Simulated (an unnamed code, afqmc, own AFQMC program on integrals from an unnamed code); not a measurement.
# BPN at 12 levels of theory: results, times and hardware

BPN has 3 atoms, and is taken here as neutral and with spin multiplicity 6, which need not be its ground state. A run at the CCSD(T)/def2-QZVPP level (184 basis functions) took 34 s in the unnamed code, on one NVIDIA H100 GPU and 1 thread of an AMD EPYC 7R13 (Zen 3).

Neighbour distances: B–P 1.84 Å, B–N 1.33 Å. Single points, run with the unnamed code.

| Method | Basis | Energy (hartree) | Correlation energy (hartree) | Wall time | Hardware | Notes |
| --- | --- | --- | --- | --- | --- | --- |
| PBE | cc-pVDZ (46 functions) | −420.33354 | – | 22 s | 1 thread, Intel Xeon at 2.5 GHz | unrestricted |
| r²SCAN | cc-pVDZ (46 functions) | −420.53127 | – | 46 s | 1 thread, Intel Xeon at 2.5 GHz | unrestricted |
| HF | cc-pVDZ (46 functions) | −419.63511 | – | 12 s | 1 thread, Intel Xeon at 2.5 GHz | unrestricted |
| B3LYP | cc-pVDZ (46 functions) | −420.61768 | – | 12 s | 1 thread, Intel Xeon at 2.5 GHz | unrestricted |
| PBE0 | cc-pVDZ (46 functions) | −420.37941 | – | 12 s | 1 thread, Intel Xeon at 2.5 GHz | unrestricted |
| ωB97M-V | cc-pVDZ (46 functions) | −420.55343 | – | 32 s | 1 thread, Intel Xeon at 2.5 GHz | unrestricted |
| B2PLYP | cc-pVDZ (46 functions) | −420.38884 | – | 22 s | 1 thread, Intel Xeon at 2.5 GHz | 7 frozen orbitals; unrestricted |
| MP2 | cc-pVDZ (46 functions) | −419.84632 | −0.22505 | 34 s | 1 thread, Intel Xeon at 2.5 GHz | 7 frozen orbitals; restricted open-shell; also forces |
| RPA@PBE | cc-pVDZ (46 functions) | −420.03453 | −0.41844 | 34 s | 1 thread, Intel Xeon at 2.5 GHz | 7 frozen orbitals; unrestricted |
| CCSD(T) | cc-pVDZ (46 functions) | −419.89540 | −0.26030 | 54 s | 1 thread, Intel Xeon at 2.5 GHz | 7 frozen orbitals; unrestricted |
| CCSD(T) | def2-QZVPP (184 functions) | −420.03381 | −0.35336 | 34 s | 1 × NVIDIA H100 + 1 thread, AMD EPYC 7R13 (Zen 3) | 7 frozen orbitals; unrestricted |
| CCSDT(Q) | cc-pVDZ (46 functions) | −419.89740 | −0.26229 | 3.1 min | 1 thread, Intel Xeon at 2.5 GHz | 7 frozen orbitals; unrestricted |

No ratio to PBE/cc-pVDZ is drawn for the higher levels, because of different hardware or settings or searches for a lower state. CCSDT(Q)/cc-pVDZ lies 2.00 millihartree below CCSD(T)/cc-pVDZ. A busy host probably lengthened several of these runs.

The geometry is the same as above. Single point, computed with afqmc (an in-house AFQMC program). Settings: cc-pVDZ (46 functions); unrestricted; 13 correlated electrons; integrals made beforehand. AFQMC/HF (phaseless, with the HF trial state; statistical error 1.69 millihartree) result: energy −419.89009 hartree.

The CCSD(T)/def2-QZVPP run was launched with `dft run in.yaml --threads 1 --pin off --events-out ev --progress --plain --max-ram 16896MiB --backend cuda --devices 0, --max-vram 18GiB`.

Times are wall-clock times, each measured once on a host shared with other jobs, which makes it rough. Other jobs may have used the GPU too. The unnamed code was a development build of December 2026, and later builds may differ in speed. Unless noted, its times include a search for a lower state from other starts. The results hold for the settings shown, and need not be converged.
